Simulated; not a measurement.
# Timings for C3H4F2Se: r²SCAN, CCSD(T) and more

C3H4F2Se (SMILES CC(=[Se])C(F)F) has 10 atoms, and is taken here as neutral and with spin multiplicity 1. A run at the CCSD(T)/def2-SVP level (122 basis functions) finished in 34 s, on 2 threads of an Arm Neoverse V2. Every run below took under a minute.

Neighbour distances: C–Se 1.77 Å, C–F 1.36 Å, C–C 1.49 to 1.52 Å, C–H 1.10 Å. Single points, computed with an electronic-structure code. Each one ran with 2 threads of an Arm Neoverse V2.

| Method | Basis | Energy (hartree) | Correlation energy (hartree) | Wall time | Notes |
| --- | --- | --- | --- | --- | --- |
| MP2 | def2-TZVPP (259 functions) | −2716.01484 | −1.26150 | 11 s | 14 frozen orbitals |
| CCSD(T) | def2-SVP (122 functions) | −2715.14842 | −1.07177 | 34 s | 14 frozen orbitals |

No cost ratio is given, since the runs differ in settings.

Another geometry was used too. Neighbour distances: C–Se 1.76 Å, C–F 1.36 Å, C–C 1.48 to 1.51 Å, C–H 1.09 to 1.10 Å. Single point, run with an electronic-structure code. Settings: def2-SVP (122 functions); no search from other starts. r²SCAN-D4 took 2.7 s on 2 threads of an Arm Neoverse V2. Result: energy −2717.24682 hartree.

The CCSD(T)/def2-SVP run was launched with `dft run input.yaml --threads 2 --pin off --max-ram 4350MiB --events-out events.jsonl --progress --plain --runs-dir runs`.

Times are wall-clock times, each measured once on a host shared with other jobs, which makes it rough. The program was a development build of December 2026, and later builds may differ in speed. Unless noted, its times include a search for a lower state from other starts. Results belong to these settings; their convergence is not shown here.
